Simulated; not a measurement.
# BSeO: results and run times by method

BSeO (SMILES O=B[Se-]) has 3 atoms, and is taken here with a charge of −1 and with spin multiplicity 1. A run at the CCSD(T)/def2-TZVPPD level (134 basis functions) needed 24 s, on 1 thread of an Intel Xeon at 2.5 GHz (Skylake/Cascade Lake).

Neighbour distances: B–Se 1.85 Å, B–O 1.23 Å. Single points, run with an electronic-structure code. Hardware for each run: 1 thread of an Intel Xeon at 2.5 GHz (Skylake/Cascade Lake).

| Method | Basis | Energy (hartree) | Correlation energy (hartree) | HOMO–LUMO gap (eV) | Wall time | Notes |
| --- | --- | --- | --- | --- | --- | --- |
| PBE0 | def2-TZVPD (134 functions) | −2501.43157 | – | 4.84 | 6.3 s | also forces |
| CCSD(T) | def2-TZVPPD (134 functions) | −2500.20540 | −0.62544 | – | 24 s | 11 frozen orbitals |

No ratio is drawn from the two times, since the runs differ in settings.

Another geometry was used too. Neighbour distances: B–Se 1.81 Å, B–O 1.21 Å. Single point, run with an electronic-structure code. Settings: def2-SVPD (84 functions); no search from other starts. r²SCAN-D4 took 2.5 s on 1 thread of an Intel Xeon at 2.5 GHz (Skylake/Cascade Lake). Result: energy −2501.37120 hartree.

The CCSD(T)/def2-TZVPPD run was launched with `dft run input.yaml --threads 1 --pin off --max-ram 2610MiB --events-out events.jsonl --progress --plain --runs-dir runs`.

Times are wall-clock times, each measured once on a host shared with other jobs, which makes it rough. The program was a development build of December 2026, and later builds may differ in speed. Unless noted, its times include a search for a lower state from other starts. Results belong to these settings; their convergence is not shown here.
